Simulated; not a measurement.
# Timings for C5H6FOS: r²SCAN, CCSD(T) and more

C5H6FOS (SMILES CC(F)c1cs[cH+]o1) has 14 atoms, and is taken here with a charge of +1 and with spin multiplicity 1. A run at the CCSD(T)/def2-SVP level (146 basis functions) needed 19 s, on 4 threads of an Intel Xeon Platinum 8375C (Ice Lake). Every run below took under a minute.

Neighbour distances include: C–S 1.68 to 1.74 Å, C–F 1.38 Å, C–O 1.30 to 1.37 Å, C–C 1.36 to 1.52 Å. Single points, run with an electronic-structure code. Each one ran with 4 threads of an Intel Xeon Platinum 8375C (Ice Lake).
- MP2 (def2-TZVPP, 343 functions; 12 frozen orbitals): 7.2 s; energy −765.98577 hartree, correlation energy −1.44543 hartree
- CCSD(T) (def2-SVP, 146 functions; 12 frozen orbitals): 19 s; energy −765.21541 hartree, correlation energy −1.25209 hartree

No cost ratio is given, since the runs differ in settings.

Another geometry was used too. Neighbour distances include: C–S 1.68 to 1.72 Å, C–F 1.37 Å, C–O 1.29 to 1.34 Å, C–C 1.36 to 1.52 Å. Single point, run with an electronic-structure code. Settings: def2-SVP (146 functions); no search from other starts. r²SCAN-D4 took 1.4 s on 4 threads of an Intel Xeon Platinum 8375C (Ice Lake). Result: energy −766.47885 hartree.

The CCSD(T)/def2-SVP run was launched with `dft run input.yaml --threads 4 --pin off --max-ram 7830MiB --events-out events.jsonl --progress --plain --runs-dir runs`.

Times are wall-clock times, each measured once on a shared host, where other jobs can slow it. The program was a development build of December 2026, and later builds may differ in speed. Unless noted, its times include a search for a lower state from other starts. Results belong to these settings; their convergence is not shown here.
